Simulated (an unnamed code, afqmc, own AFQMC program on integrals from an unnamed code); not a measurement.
What PBE and CCSD(T) cost for BPN

BPN has 3 atoms, and is taken here with a charge of +1 and with spin multiplicity 5, which need not be its ground state. A run at the CCSD(T)/def2-QZVPP level (184 basis functions) needed 36 s in the unnamed code, on 4 threads of an Arm Neoverse V1.

Neighbour distances: B–P 1.84 Å, B–N 1.33 Å. Single points, computed with the unnamed code.

Method          Basis                       Energy (hartree)  Correlation energy (hartree)  Wall time  Hardware                                            Notes
PBE             cc-pVDZ (46 functions)      −420.14956        –                             20 s       1 thread, Intel Xeon at 2.5 GHz                     unrestricted
B97M-V          cc-pVDZ (46 functions)      −420.33607        –                             29 s       1 thread, Intel Xeon at 2.5 GHz                     unrestricted
r²SCAN          cc-pVDZ (46 functions)      −420.34298        –                             29 s       1 thread, Intel Xeon at 2.5 GHz                     unrestricted
HF              cc-pVDZ (46 functions)      −419.46398        –                             11 s       1 thread, Intel Xeon at 2.5 GHz                     unrestricted
B3LYP           cc-pVDZ (46 functions)      −420.43419        –                             13 s       1 thread, Intel Xeon at 2.5 GHz                     unrestricted
PBE0            cc-pVDZ (46 functions)      −420.19105        –                             14 s       1 thread, Intel Xeon at 2.5 GHz                     unrestricted
ωB97M-V         cc-pVDZ (46 functions)      −420.37807        –                             32 s       1 thread, Intel Xeon at 2.5 GHz                     unrestricted
B2PLYP          cc-pVDZ (46 functions)      −420.21131        –                             21 s       1 thread, Intel Xeon at 2.5 GHz                     7 frozen orbitals; unrestricted
RPA@PBE         cc-pVDZ (46 functions)      −419.85770        −0.41805                      31 s       1 thread, Intel Xeon at 2.5 GHz                     7 frozen orbitals; unrestricted
SC-NEVPT2(4,6)  cc-pVDZ (46 functions)      −419.67201        –                             44 s       1 thread, Intel Xeon at 2.5 GHz                     frozen core; restricted open-shell
CCSD(T)         cc-pVDZ (46 functions)      −419.72092        −0.25693                      49 s       1 thread, Intel Xeon at 2.5 GHz                     7 frozen orbitals; unrestricted
CCSD(T)         def2-TZVPP (104 functions)  −419.81136        −0.32012                      25 s       1 × NVIDIA H100 + 2 threads, AMD EPYC 7R13 (Zen 3)  7 frozen orbitals; unrestricted
CCSD(T)         def2-QZVPP (184 functions)  −419.84355        −0.33989                      36 s       4 threads, Arm Neoverse V1                          7 frozen orbitals; unrestricted
CCSDT(Q)        cc-pVDZ (46 functions)      −419.72292        −0.25894                      2.2 min    1 thread, Intel Xeon at 2.5 GHz                     7 frozen orbitals; unrestricted

No ratio to PBE/cc-pVDZ is drawn for the higher levels, because of different hardware or settings or searches for a lower state. CCSDT(Q)/cc-pVDZ lies 2.00 millihartree below CCSD(T)/cc-pVDZ. A busy host probably lengthened several of these runs.

The geometry is the same as above. Single point, run with afqmc (an in-house AFQMC program). Settings: cc-pVDZ (46 functions); unrestricted; 12 correlated electrons; integrals made beforehand. AFQMC/HF (phaseless, with the HF trial state; statistical error 1.91 millihartree) result: energy −419.71633 hartree.

The CCSD(T)/def2-QZVPP run was launched with:
    dft run in.yaml --threads 4 --pin off --events-out ev --progress --plain --max-ram 9574MiB

Each time is the wall time of a single run on a shared host, where other jobs can slow it. Other jobs may have used the GPU too. The times of the unnamed code are those of a development build of December 2026. Unless noted, its times include a search for a lower state from other starts. Results belong to these settings; their convergence is not shown here.
